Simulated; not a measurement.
How long does RPA@PBE take for CrSi?

CrSi has 2 atoms, and is taken here as neutral and with spin multiplicity 5, which need not be its ground state. A run at the RPA@PBE/def2-TZVPP level (106 basis functions) needed 54 s, on one NVIDIA H100 GPU and 2 threads of an AMD EPYC 7R13 (Zen 3). Every run below took under a minute.

Neighbour distances: Cr–Si 2.32 Å. Single points, run with an electronic-structure code. Settings: def2-TZVPP (106 functions); unrestricted.

Method   Energy (hartree)  Correlation energy (hartree)  Wall time  Hardware                                            Notes
PBE      −1333.49149       –                             51 s       1 × NVIDIA H100 + 2 threads, AMD EPYC 7R13 (Zen 3)
r²SCAN   −1333.81431       –                             53 s       1 × NVIDIA H100 + 2 threads, AMD EPYC 7R13 (Zen 3)
HF       −1332.18995       –                             41 s       1 thread, AMD EPYC 7R13 (Zen 3)
B3LYP    −1333.89950       –                             20 s       1 × NVIDIA H100 + 2 threads, AMD EPYC 7R13 (Zen 3)
PBE0     −1333.52772       –                             20 s       1 × NVIDIA H100 + 2 threads, AMD EPYC 7R13 (Zen 3)
ωB97M-V  −1333.76242       –                             53 s       1 × NVIDIA H100 + 2 threads, AMD EPYC 7R13 (Zen 3)
B2PLYP   −1333.45547       –                             29 s       1 × NVIDIA H100 + 2 threads, AMD EPYC 7R13 (Zen 3)  14 frozen orbitals
RPA@PBE  −1332.54363       −0.45386                      54 s       1 × NVIDIA H100 + 2 threads, AMD EPYC 7R13 (Zen 3)  14 frozen orbitals

No ratio to PBE is drawn for the higher levels, because of searches for a lower state. ⟨S²⟩ of the unrestricted determinant reaches 7.91, against 6.00 for a pure spin state.

The RPA@PBE run was launched with:
    dft run in.yaml --threads 2 --pin off --events-out ev --progress --plain --max-ram 24576MiB --backend cuda --devices 0, --max-vram 18GiB

Times are wall-clock times, each measured once on a shared host, where other jobs can slow it. Other jobs may have used the GPU too. The program was a development build of December 2026, and later builds may differ in speed. Unless noted, its times include a search for a lower state from other starts. Results belong to these settings; their convergence is not shown here.
